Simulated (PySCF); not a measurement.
GaAsH6 at 2 levels of theory: results, times and hardware

The system is GaAsH6 in a periodic box. A run at the G₀W₀@PBE0 level (8 atoms, 1×1×1 k mesh) took 94 s in PySCF, on 2 threads of an Intel Xeon at 2.7 GHz, building on an earlier run. Every run below took under five minutes.

Cell: 8 atoms, edges of 13.000, 12.000 and 14.000 Å, angles of 90°. Single points, computed with PySCF 2.14.0. Settings: Gaussian basis pob-tzvp-rev2 (all-electron); a 1×1×1 k mesh; no spin polarisation; integrals read from an earlier run. Each run used 2 threads of an Intel Xeon at 2.7 GHz.

Method     Gap (eV)  Correlation energy (eV/atom)  Wall time  Notes
RPA@PBE    –         −3.363                        94 s       18 frozen bands; time includes a second solve with a finite-size correction
G₀W₀@PBE0  12.57     –                             94 s       18 frozen bands

No ratio is drawn from the two times, because of a start from an earlier run. The 12.57 eV of G₀W₀@PBE0 is a quasiparticle gap; its starting point has 8.00 eV.

The G₀W₀@PBE0 run was launched with:
    OMP_NUM_THREADS=2 python -u run.py > log

Times are wall-clock times, each measured once on a host shared with other jobs, which makes it rough. Gaps lie between the cell's highest filled and lowest empty level on the k mesh. The results hold for the settings shown, and need not be converged.
